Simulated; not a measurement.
# C3H3Cl2F3: results and run times by method

C3H3Cl2F3 (SMILES FC(F)(F)CC(Cl)Cl) has 11 atoms, and is taken here as neutral and with spin multiplicity 3, which need not be its ground state. A run at the B2GP-PLYP/def2-SVPD level (207 basis functions) took 61 s, on 2 threads of an AMD EPYC 7R13 (Zen 3).

Neighbour distances: C–Cl 1.77 to 1.78 Å, C–F 1.33 to 1.34 Å, C–C 1.51 Å, C–H 1.09 Å. Single points, computed with an electronic-structure code. Settings: unrestricted.

| Method | Basis | Energy (hartree) | Dipole (D) | Wall time | Hardware | Notes |
| --- | --- | --- | --- | --- | --- | --- |
| PBEsol-D3(BJ)-ATM | cc-pVTZ-DK (290 functions) | −1335.65965 | 0.92 | 25 s | 1 × NVIDIA H100 + 2 threads, AMD EPYC 7R13 (Zen 3) | also forces |
| B2GP-PLYP | def2-SVPD (207 functions) | −1334.44243 | – | 61 s | 2 threads, AMD EPYC 7R13 (Zen 3) | 16 frozen orbitals |

No ratio is drawn from the two times, since the runs differ in hardware and settings.

The B2GP-PLYP/def2-SVPD run was launched with `dft run in.yaml --threads 2 --pin off --events-out ev --progress --plain --max-ram 32768MiB --backend cpu`.

Times are wall-clock times, each measured once on a host shared with other jobs, which makes it rough. Other jobs may have used the GPU too. The times of the program are those of a development build of December 2026. Unless noted, its times include a search for a lower state from other starts. Results belong to these settings; their convergence is not shown here.
